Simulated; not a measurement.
# Sn31NO64 at 2 levels of theory: results, times and hardware

The system is a supercell of composition Sn31NO64 with a charge of +1 per cell. A run at the r²SCAN level (96 atoms, 1×1×1 k mesh) finished in 7.3 s, on one NVIDIA H100 GPU and 4 threads of an AMD EPYC 7R13 (Zen 3). Every run below took under ten seconds.

Cell: 96 atoms, edges of 11.626, 11.626 and 13.654 Å, angles of 54°, 54° and 71.9°, 12.58 Å³ per atom. Single points with forces, run with an electronic-structure code. Settings: a 1×1×1 k mesh; spin-polarised; total moment held. Each one ran with one NVIDIA H100 GPU and 4 threads of an AMD EPYC 7R13 (Zen 3).

| Method | Basis | Gap (eV) | Largest force (eV/Å) | Net moment (μB) | Wall time | Notes |
| --- | --- | --- | --- | --- | --- | --- |
| PBE | PAW (an earlier set), 420 eV | none | 0.014 | 2.00 | 3.4 s | started from an earlier run |
| r²SCAN | PAW (an earlier set), 500 eV | none | 0.522 | 2.00 | 7.3 s |  |

No cost ratio is given, since the runs differ in settings.

Each time is the wall time of a single run on a shared host, where other jobs can slow it. Other jobs may have used the GPU too. The program was a development build of December 2026, and later builds may differ in speed. With spin, its times can include a search for a lower state. The 1×1×1 mesh is coarse, and a denser one would cost more. The results hold for the settings shown, and need not be converged.
